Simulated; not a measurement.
# C3H9BrSi2 at 3 levels of theory: results, times and hardware

C3H9BrSi2 (SMILES Br[SiH2][SiH]1CCC1) has 15 atoms, and is taken here as neutral and with spin multiplicity 1. A run at the CCSD(T)/def2-SVP level (155 basis functions) finished in 41 s, on 4 threads of an Arm Neoverse V1. Every run below took under a minute.

Neighbour distances include: Si–Br 2.26 Å, Si–Si 2.35 Å, Si–C 1.91 to 1.92 Å, C–C 1.56 Å. Single points, run with an electronic-structure code. Hardware for each run: 4 threads of an Arm Neoverse V1.

| Method | Basis | Energy (hartree) | Correlation energy (hartree) | Wall time | Notes |
| --- | --- | --- | --- | --- | --- |
| MP2 | def2-TZVPP (351 functions) | −3270.24900 | −1.03223 | 12 s | 22 frozen orbitals |
| CCSD(T) | def2-SVP (155 functions) | −3269.51006 | −0.94337 | 41 s | 22 frozen orbitals |

No cost ratio is given, since the runs differ in settings.

Another geometry was used too. Neighbour distances include: Si–Br 2.23 Å, Si–Si 2.31 Å, Si–C 1.91 to 1.92 Å, C–C 1.54 Å. Single point, computed with an electronic-structure code. Settings: def2-SVP (155 functions); no search from other starts. r²SCAN-D4 took 2.7 s on 4 threads of an Arm Neoverse V1. Result: energy −3272.18160 hartree.

The CCSD(T)/def2-SVP run was launched with `dft run input.yaml --threads 4 --pin off --max-ram 7830MiB --events-out events.jsonl --progress --plain --runs-dir runs`.

Each time is the wall time of a single run on a host shared with other jobs, which makes it rough. The times of the program are those of a development build of December 2026. Unless noted, its times include a search for a lower state from other starts. Results belong to these settings; their convergence is not shown here.
